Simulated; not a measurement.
CH6N2OSSi at 8 levels of theory: results, times and hardware

CH6N2OSSi (SMILES N=C(S)N[SiH2]O) has 12 atoms, and is taken here as neutral and with spin multiplicity 1. A run at the CCSD(T)/def2-TZVPP level (292 basis functions) finished in 4.9 s, on one NVIDIA H100 GPU and 2 threads of an AMD EPYC 7R13 (Zen 3).

Neighbour distances include: C–S 1.77 Å, Si–O 1.64 Å, Si–N 1.74 Å, C–N 1.27 to 1.38 Å. Single points, computed with an electronic-structure code. Each run used one NVIDIA H100 GPU and 2 threads of an AMD EPYC 7R13 (Zen 3).

Method     Basis                       Energy (hartree)  Correlation energy (hartree)  HOMO–LUMO gap (eV)  Dipole (D)  Wall time  Notes
PBE-D4     def2-TZVPP (292 functions)  −913.74647        –                             4.84                1.05        2.6 s      also forces
r²SCAN-D4  def2-TZVPP (292 functions)  −914.14853        –                             5.42                1.07        2.9 s      also forces
B3LYP-D4   def2-TZVPP (292 functions)  −914.37568        –                             6.49                1.07        3.1 s      also forces
PBE0-D4    def2-TZVPP (292 functions)  −913.81080        –                             6.97                –           2.5 s
ωB97X-V    def2-TZVPP (292 functions)  −914.13790        –                             11.36               –           3.4 s
B2PLYP     def2-TZVPP (292 functions)  −913.90384        –                             –                   –           2.4 s      14 frozen orbitals
MP2        def2-QZVPP (548 functions)  −913.00006        −1.19118                      –                   –           4.1 s      14 frozen orbitals
CCSD(T)    def2-TZVPP (292 functions)  −912.97513        −1.19762                      –                   –           4.9 s      14 frozen orbitals

No ratio to PBE-D4/def2-TZVPP is drawn for the higher levels, because of different settings or a GPU on a shared host.

The CCSD(T)/def2-TZVPP run was launched with:
    dft run in.yaml --threads 2 --pin off --events-out ev --progress --plain --max-ram 22528MiB --backend cuda --devices 0, --max-vram 18GiB

Times are wall-clock times, each measured once on a host shared with other jobs, which makes it rough. Other jobs may have used the GPU too. The program was a development build of December 2026, and later builds may differ in speed. Unless noted, its times include a search for a lower state from other starts. The results hold for the settings shown, and need not be converged.
